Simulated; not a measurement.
What LDA and CCSD(T) cost for C2H5NOSi

C2H5NOSi (SMILES C=C1O[SiH]1N) has 10 atoms, and is taken here as neutral and with spin multiplicity 1. A run at the CCSD(T)/def2-TZVPP level (236 basis functions) took 82 s, on 4 threads of an Arm Neoverse V2. Every run below took under five minutes.

Neighbour distances include: Si–O 1.68 Å, Si–N 1.68 Å, Si–C 1.77 Å, C–O 1.42 Å. Single points, computed with an electronic-structure code. Each one ran with 4 threads of an Arm Neoverse V2.

Method      Basis                       Energy (hartree)  Correlation energy (hartree)  HOMO–LUMO gap (eV)  Dipole (D)  Wall time  Notes
LDA         def2-TZVPP (236 functions)  −495.91740        –                             4.59                –           0.95 s
BLYP-D4     def2-TZVPP (236 functions)  −498.73912        –                             4.56                –           1.5 s
B97M-V      def2-TZVPP (236 functions)  −498.68247        –                             5.04                –           6.0 s
r²SCAN-D4   def2-TZVPP (236 functions)  −498.64807        –                             5.07                3.22        3.1 s      also forces
HSE06-D4    def2-TZVPP (236 functions)  −498.41070        –                             5.90                –           2.2 s
PBE0-D4     def2-TZVPP (236 functions)  −498.42814        –                             6.68                –           2.0 s
r²SCAN0-D4  def2-TZVPP (236 functions)  −498.61295        –                             7.00                –           3.5 s
PBE-QIDH    def2-TZVPP (236 functions)  −498.30410        –                             –                   –           3.6 s      9 frozen orbitals
MP2         def2-QZVPP (448 functions)  −497.94578        −0.94273                      –                   –           14 s       9 frozen orbitals
RPA@PBE     def2-TZVPP (236 functions)  −498.33293        −1.40993                      –                   –           3.2 s      9 frozen orbitals
CCSD(T)     def2-TZVPP (236 functions)  −497.93018        −0.94650                      –                   –           82 s       9 frozen orbitals

With matching settings and hardware, PBE-QIDH/def2-TZVPP took about 2.4 times as long as BLYP-D4/def2-TZVPP, RPA@PBE/def2-TZVPP about 2.1 times and CCSD(T)/def2-TZVPP about 55 times. No ratio to BLYP-D4/def2-TZVPP is drawn for r²SCAN-D4/def2-TZVPP or MP2/def2-QZVPP, since the runs differ in settings.

The CCSD(T)/def2-TZVPP run was launched with:
    dft run in.yaml --threads 4 --pin off --events-out ev --progress --plain --max-ram 10444MiB

Each time is the wall time of a single run on a shared host, where other jobs can slow it. The program was a development build of December 2026, and later builds may differ in speed. Unless noted, its times include a search for a lower state from other starts. The results hold for the settings shown, and need not be converged.
